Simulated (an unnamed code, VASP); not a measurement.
# RbAg3O2 at 2 levels of theory: results, times and hardware

The system is a crystal of composition RbAg3O2. A relaxation of cell and atoms at the r²SCAN+rVV10 level (6 atoms, 6×6×6 k mesh) needed 24 min in VASP, with 1 MPI rank on an Intel Xeon.

Starting cell: 6 atoms, space group P6/mmm, edges of 5.764, 5.764 and 3.449 Å, angles of 90°, 90° and 120°, 16.54 Å³ per atom. Relaxation of cell and atoms, run with VASP 6.6.1. Settings: plane waves to 660 eV with PAW (Ag, O, Rb_sv); a 6×6×6 k mesh; no spin polarisation. r²SCAN+rVV10 took 24 min with 1 MPI rank on an Intel Xeon. Result: relaxed volume 16.71 Å³/atom, no gap.

The time of r²SCAN+rVV10 includes a first relaxation with PBE, which took 7.4 min.

Starting cell: 6 atoms, edges of 5.708, 5.770 and 3.460 Å, angles of 91.3°, 87.7° and 119.5°, 16.51 Å³ per atom. Relaxation of cell and atoms, computed with the unnamed code. Settings: plane waves to 420 eV with PAW; a 6×6×6 k mesh; no spin polarisation; PBEsol. Result: relaxed volume 25.13 Å³/atom, gap 1.25 eV.

Each step of the r²SCAN+rVV10 run was launched with `mpirun -np 1 vasp_std > vasp.out`.

Each time is the wall time of a single run on a host shared with other jobs, which makes it rough. The unnamed code was a development build of December 2026. Gaps are read on the k mesh, which can miss the band edges. Results belong to these settings; their convergence is not shown here.
